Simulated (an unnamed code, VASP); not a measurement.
# NH4Br: results and run times by method

The system is a crystal of composition NH4Br. A run at the HSE06 level (12 atoms, 4×4×4 k mesh) took 82 s in the unnamed code, on one NVIDIA H100 GPU and 2 threads of an AMD EPYC 7R13 (Zen 3).

Cell: 12 atoms, space group P4/nmm, edges of 5.663, 5.663 and 4.021 Å, angles of 90°, 10.74 Å³ per atom. Single points with forces, stress and bands on a path, computed with the unnamed code. Settings: no spin polarisation. Each one ran with one NVIDIA H100 GPU and 2 threads of an AMD EPYC 7R13 (Zen 3).

| Method | Basis | k mesh | Gap (eV) | Pressure (GPa) | Largest force (eV/Å) | Wall time | Notes |
| --- | --- | --- | --- | --- | --- | --- | --- |
| PBE | PAW, 420 eV | 4×4×6 | 4.37 | 2.6 | 0.333 | 17 s | also fields on a grid |
| r²SCAN | PAW, 500 eV | 4×4×6 | 4.95 | 0.5 | 0.037 | 16 s |  |
| HSE06 | PAW, 420 eV | 4×4×4 | 5.60 | 0.9 | 0.108 | 82 s | also fields on a grid |
| PBE0 | PAW, 420 eV | 4×4×4 | 6.30 | 0.8 | 0.101 | 42 s |  |

No ratio to PBE is drawn for r²SCAN, HSE06 or PBE0, since the runs differ in settings.

Starting cell: 12 atoms, space group P4/nmm, edges of 5.687, 5.687 and 4.130 Å, angles of 90°, 11.13 Å³ per atom. Relaxation of cell and atoms, computed with VASP 6.6.1. Settings: plane waves to 660 eV with PAW (Br, H, N); a 4×4×6 k mesh; no spin polarisation. r²SCAN+rVV10 result: relaxed volume 10.68 Å³/atom, gap 4.91 eV.

r²SCAN+rVV10 includes a first relaxation with PBE.

Each step of the r²SCAN+rVV10 run was launched with `mpirun -np 1 vasp_std > vasp.out`.

Times are wall-clock times, each measured once on a shared host, where other jobs can slow it. Other jobs may have used the GPU too. The unnamed code was a development build of December 2026, and later builds may differ in speed. Gaps are read on the k mesh, which can miss the band edges. Results belong to these settings; their convergence is not shown here.
